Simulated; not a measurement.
How long does CCSD(T) take for CH5ClFNSi2?

CH5ClFNSi2 has 11 atoms, and is taken here as neutral and with spin multiplicity 1. A run at the CCSD(T)/def2-TZVPP level (289 basis functions) finished in 2.4 min, on 4 threads of an Intel Xeon Platinum 8581C (Emerald Rapids). Every run below took under five minutes.

Neighbour distances include: Si–Si 2.69 Å, C–Cl 1.78 Å, Si–F 1.63 Å, Si–N 1.69 Å. Single points, run with an electronic-structure code. Hardware for each run: 4 threads of an Intel Xeon Platinum 8581C (Emerald Rapids).

Method     Basis                       Energy (hartree)  Correlation energy (hartree)  HOMO–LUMO gap (eV)  Dipole (D)  Wall time  Notes
PBE-D4     def2-TZVPP (289 functions)  −1234.37544       –                             3.18                2.71        2.1 s      also forces
r²SCAN-D4  def2-TZVPP (289 functions)  −1234.88700       –                             3.52                2.81        3.5 s      also forces
B3LYP-D4   def2-TZVPP (289 functions)  −1235.13888       –                             4.72                2.65        4.4 s      also forces
PBE0-D4    def2-TZVPP (289 functions)  −1234.47131       –                             5.08                –           2.8 s
ωB97X-V    def2-TZVPP (289 functions)  −1234.83900       –                             9.38                –           6.5 s
B2PLYP     def2-TZVPP (289 functions)  −1234.55982       –                             –                   –           5.0 s      18 frozen orbitals
MP2        def2-QZVPP (531 functions)  −1233.37081       −1.13911                      –                   –           21 s       18 frozen orbitals
CCSD(T)    def2-TZVPP (289 functions)  −1233.33904       −1.14758                      –                   –           2.4 min    18 frozen orbitals

On like hardware and at like settings, r²SCAN-D4/def2-TZVPP took about 1.7 times as long as PBE-D4/def2-TZVPP, and B3LYP-D4/def2-TZVPP about 2.1 times. No ratio to PBE-D4/def2-TZVPP is drawn for the other higher levels, since the runs differ in settings.

The CCSD(T)/def2-TZVPP run was launched with:
    dft run in.yaml --threads 4 --pin off --events-out ev --progress --plain --max-ram 10444MiB

Times are wall-clock times, each measured once on a host shared with other jobs, which makes it rough. The times of the program are those of a development build of December 2026. Unless noted, its times include a search for a lower state from other starts. Results belong to these settings; their convergence is not shown here.
